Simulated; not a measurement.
# What HF and r²SCAN cost for C3H6BeLi

C3H6BeLi has 11 atoms, and is taken here as neutral and with spin multiplicity 2. A run at the r²SCAN-D4/def2-SVP level (90 basis functions) finished in 3.6 s, on 2 threads of an Arm Neoverse V1. Every run below took under ten seconds.

Neighbour distances include: C–C 1.39 to 1.40 Å, Be–C 1.85 to 1.98 Å, Li–Be 2.14 Å, C–H 1.08 to 1.09 Å. Single points, computed with an electronic-structure code. Settings: unrestricted. Hardware for each run: 2 threads of an Arm Neoverse V1.

| Method | Basis | Energy (hartree) | Wall time | Notes |
| --- | --- | --- | --- | --- |
| r²SCAN-D4 | def2-SVP (90 functions) | −139.91504 | 3.6 s | no search from other starts |
| HF | STO-3G (31 functions) | −137.36738 | 0.20 s |  |

No ratio is drawn from the two times, since the runs differ in settings.

The r²SCAN-D4/def2-SVP run was launched with `dft run input.yaml --threads 2 --pin off --max-ram 4350MiB --events-out events.jsonl --progress --plain --runs-dir runs`.

Each time is the wall time of a single run on a shared host, where other jobs can slow it. The times of the program are those of a development build of December 2026. Unless noted, its times include a search for a lower state from other starts. The results hold for the settings shown, and need not be converged.
